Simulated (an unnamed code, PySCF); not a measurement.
# C5H6ClF3 at 3 levels of theory: results, times and hardware

C5H6ClF3 (SMILES CC(=CF)CC(F)(F)Cl) has 15 atoms, and is taken here as neutral and with spin multiplicity 1.

Neighbour distances: C–Cl 1.79 Å, C–F 1.34 to 1.35 Å, C–C 1.33 to 1.52 Å, C–H 1.08 to 1.09 Å. Single points, run with the unnamed code. Each one ran with 4 threads of an Arm Neoverse V1.
- r²SCAN-D4 (def2-SVP, 160 functions; no search from other starts): 2.4 s; energy −953.06998 hartree
- HF (STO-3G, 55 functions): 0.28 s; energy −939.19377 hartree

No ratio is drawn from the two times, since the runs differ in settings.

Another geometry was used too. Neighbour distances: C–Cl 1.78 Å, C–F 1.34 to 1.35 Å, C–C 1.33 to 1.52 Å, C–H 1.08 to 1.09 Å. NMR calculation, run with PySCF 2.14.0 (with in-house routines). Settings: pcSseg-1 (190 functions); density fitting; continuum solvent, dichloromethane; mPW1PW91. Result: mean C shielding 88.8 ppm, mean H shielding 28.47 ppm, HOMO–LUMO gap 7.49 eV.

The r²SCAN-D4/def2-SVP run was launched with `dft run input.yaml --threads 4 --pin off --max-ram 7830MiB --events-out events.jsonl --progress --plain --runs-dir runs`.

Each time is the wall time of a single run on a host shared with other jobs, which makes it rough. The times of the unnamed code are those of a development build of December 2026. Unless noted, its times include a search for a lower state from other starts. Results belong to these settings; their convergence is not shown here.
